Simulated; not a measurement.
# CH6AlNO2Si at 11 levels of theory: results, times and hardware

CH6AlNO2Si (SMILES O=CO[SiH2][NH][AlH2]) has 12 atoms, and is taken here as neutral and with spin multiplicity 1. A run at the CCSD(T)/def2-TZVPP level (292 basis functions) finished in 6.5 min, on 4 threads of an Arm Neoverse V1.

Neighbour distances include: Si–O 1.71 Å, Si–N 1.70 Å, Al–N 1.79 Å, C–O 1.20 to 1.32 Å. Single points, computed with an electronic-structure code. Each run used 4 threads of an Arm Neoverse V1.

| Method | Basis | Energy (hartree) | Correlation energy (hartree) | HOMO–LUMO gap (eV) | Dipole (D) | Wall time | Notes |
| --- | --- | --- | --- | --- | --- | --- | --- |
| LDA | def2-TZVPP (292 functions) | −774.95374 | – | 4.80 | – | 2.0 s |  |
| BLYP-D4 | def2-TZVPP (292 functions) | −779.03283 | – | 4.86 | – | 3.4 s |  |
| B97M-V | def2-TZVPP (292 functions) | −778.88674 | – | 5.40 | – | 14 s |  |
| r²SCAN-D4 | def2-TZVPP (292 functions) | −778.88922 | – | 5.53 | 0.76 | 8.5 s | also forces |
| HSE06-D4 | def2-TZVPP (292 functions) | −778.53619 | – | 6.32 | – | 5.5 s |  |
| PBE0-D4 | def2-TZVPP (292 functions) | −778.56117 | – | 7.09 | – | 4.8 s |  |
| r²SCAN0-D4 | def2-TZVPP (292 functions) | −778.84407 | – | 7.53 | – | 8.5 s |  |
| PBE-QIDH | def2-TZVPP (292 functions) | −778.34891 | – | – | – | 9.0 s | 14 frozen orbitals |
| MP2 | def2-QZVPP (548 functions) | −777.76645 | −1.10539 | – | – | 38 s | 14 frozen orbitals |
| RPA@PBE | def2-TZVPP (292 functions) | −778.22211 | −1.67254 | – | – | 10 s | 14 frozen orbitals |
| CCSD(T) | def2-TZVPP (292 functions) | −777.73907 | −1.10630 | – | – | 6.5 min | 14 frozen orbitals |

On like hardware and at like settings, PBE-QIDH/def2-TZVPP took about 4.6 times as long as LDA/def2-TZVPP, RPA@PBE/def2-TZVPP about 5.1 times and CCSD(T)/def2-TZVPP about 200 times. No ratio to LDA/def2-TZVPP is drawn for r²SCAN-D4/def2-TZVPP or MP2/def2-QZVPP, since the runs differ in settings.

The CCSD(T)/def2-TZVPP run was launched with `dft run in.yaml --threads 4 --pin off --events-out ev --progress --plain --max-ram 10444MiB`.

Times are wall-clock times, each measured once on a host shared with other jobs, which makes it rough. The program was a development build of December 2026, and later builds may differ in speed. Unless noted, its times include a search for a lower state from other starts. Results belong to these settings; their convergence is not shown here.
